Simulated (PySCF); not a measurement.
# Timings for C2H10AlGe2NO3: B97-2 and PBE0

C2H10AlGe2NO3 has 19 atoms, and is taken here as neutral and with spin multiplicity 1. An NMR calculation at the PBE0/pcSseg-1 level (258 basis functions) needed 91 s in PySCF, on 1 thread of an Arm Neoverse V2.

Neighbour distances include: Ge–C 1.97 to 2.01 Å, Al–O 1.64 to 1.75 Å, Al–N 2.03 Å, Al–C 2.28 Å. NMR calculations with field gradients and a triplet excitation, run with PySCF 2.14.0 (with in-house routines). Settings: pcSseg-1 (258 functions); density fitting. Each run used 1 thread of an Arm Neoverse V2.

| Method | Mean C shielding (ppm) | Mean H shielding (ppm) | HOMO–LUMO gap (eV) | Wall time |
| --- | --- | --- | --- | --- |
| B97-2 | 70.2 | 27.65 | 4.48 | 90 s |
| PBE0 | 69.0 | 27.49 | 4.79 | 91 s |

No ratio is drawn from the two times, since the runs differ in settings.

Times are wall-clock times, each measured once on a host shared with other jobs, which makes it rough. The results hold for the settings shown, and need not be converged.
